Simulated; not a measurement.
How long does CCSD(T) take for Be4S4?

Be4S4 has 8 atoms, and is taken here with a charge of +1 and with spin multiplicity 2. A run at the CCSD(T)/def2-SVP level (108 basis functions) finished in 15 s, on 4 threads of an Intel Xeon Platinum 8488C (Sapphire Rapids), building on an earlier run. Every run below took under a minute.

Neighbour distances: Be–S 2.01 to 2.23 Å, Be–Be 2.25 to 2.36 Å. Single points, computed with an electronic-structure code. Settings: unrestricted; no search from other starts. Each one ran with 4 threads of an Intel Xeon Platinum 8488C (Sapphire Rapids).

Method     Basis                      Energy (hartree)  Correlation energy (hartree)  Wall time  Notes
PBE-D4     6-31++G** (160 functions)  −1650.97947       –                             3.0 s
revPBE-D4  def2-TZVP (224 functions)  −1651.60977       –                             3.5 s      started from an earlier run
B97M-V     def2-TZVP (224 functions)  −1651.55836       –                             10 s       started from an earlier run
r²SCAN-D4  def2-TZVP (224 functions)  −1651.73853       –                             8.0 s      started from an earlier run
HF         STO-3G (56 functions)      −1630.80693       –                             0.30 s
LC-ωPBE    def2-TZVP (224 functions)  −1651.31663       –                             6.0 s      started from an earlier run
PBE0-D4    def2-TZVP (224 functions)  −1651.23461       –                             8.0 s      started from an earlier run
MP2        def2-TZVP (224 functions)  −1649.72064       −0.93085                      5.0 s      20 frozen orbitals; started from an earlier run
CCSD(T)    def2-SVP (108 functions)   −1648.83301       −0.68101                      15 s       20 frozen orbitals; started from an earlier run

No ratio to PBE-D4/6-31++G** is drawn for the higher levels, since the runs differ in settings.

The CCSD(T)/def2-SVP run was launched with:
    dft run in.yaml --threads 4 --pin off --events-out ev --progress --plain --max-ram 4787MiB

Each time is the wall time of a single run on a shared host, where other jobs can slow it. The program was a development build of December 2026, and later builds may differ in speed. Results belong to these settings; their convergence is not shown here.
